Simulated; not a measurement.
# C7H6F2O: results and run times by method

C7H6F2O (SMILES OCc1c(F)cccc1F) has 16 atoms, and is taken here as neutral and with spin multiplicity 1. A geometry optimisation at the PBE0-D4/def2-TZVP level (346 basis functions) took 3.1 min, on 4 threads of an AMD EPYC 7R43 (Zen 3).

Neighbour distances at the start include: C–F 1.35 to 1.36 Å, C–O 1.41 Å, C–C 1.40 to 1.52 Å, O–H 0.98 Å. Geometry optimisations, run with an electronic-structure code.
- PBE-D4 (def2-SVP, 170 functions): 18 s on 4 threads of an Arm Neoverse V2; energy −544.25691 hartree, dipole 2.32 D
- HF (6-31G*, 162 functions): 27 s on 4 threads of an Arm Neoverse V2; energy −542.28826 hartree, dipole 2.93 D
- PBE0-D4 (def2-TZVP, 346 functions): 3.1 min on 4 threads of an AMD EPYC 7R43 (Zen 3); energy −544.89534 hartree, dipole 2.50 D

No ratio to PBE-D4/def2-SVP is drawn for PBE0-D4/def2-TZVP, since the runs differ in hardware and settings.

The PBE0-D4/def2-TZVP run was launched with `dft run input.yaml --threads 4 --pin off --max-ram 10240MiB --backend cpu --events-out ev --progress --plain --runs-dir out`.

Each time is the wall time of a single run on a shared host, where other jobs can slow it. The program was a development build of December 2026, and later builds may differ in speed. Unless noted, its times include a search for a lower state from other starts. Results belong to these settings; their convergence is not shown here.
